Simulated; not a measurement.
# Timings for Ga2SiNH2Cl: HF and r²SCAN

Ga2SiNH2Cl has 7 atoms, and is taken here as neutral and with spin multiplicity 1. A run at the r²SCAN-D4/def2-SVP level (124 basis functions) finished in 2.1 s, on 2 threads of an Intel Xeon 6975P-C (Granite Rapids). Every run below took under ten seconds.

Neighbour distances include: Ga–Cl 2.14 Å, Ga–Si 2.53 Å, Ga–N 2.03 Å, Si–N 1.60 Å. Single points, run with an electronic-structure code. Each one ran with 2 threads of an Intel Xeon 6975P-C (Granite Rapids).

| Method | Basis | Energy (hartree) | HOMO–LUMO gap (eV) | Wall time | Notes |
| --- | --- | --- | --- | --- | --- |
| r²SCAN-D4 | def2-SVP (124 functions) | −4654.52096 | 2.65 | 2.1 s | no search from other starts |
| HF | STO-3G (61 functions) | −4596.81750 | – | 2.0 s |  |

No ratio is drawn from the two times, since the runs differ in settings.

The r²SCAN-D4/def2-SVP run was launched with `dft run input.yaml --threads 2 --pin off --max-ram 4350MiB --events-out events.jsonl --progress --plain --runs-dir runs`.

Times are wall-clock times, each measured once on a shared host, where other jobs can slow it. The times of the program are those of a development build of December 2026. Unless noted, its times include a search for a lower state from other starts. Results belong to these settings; their convergence is not shown here.
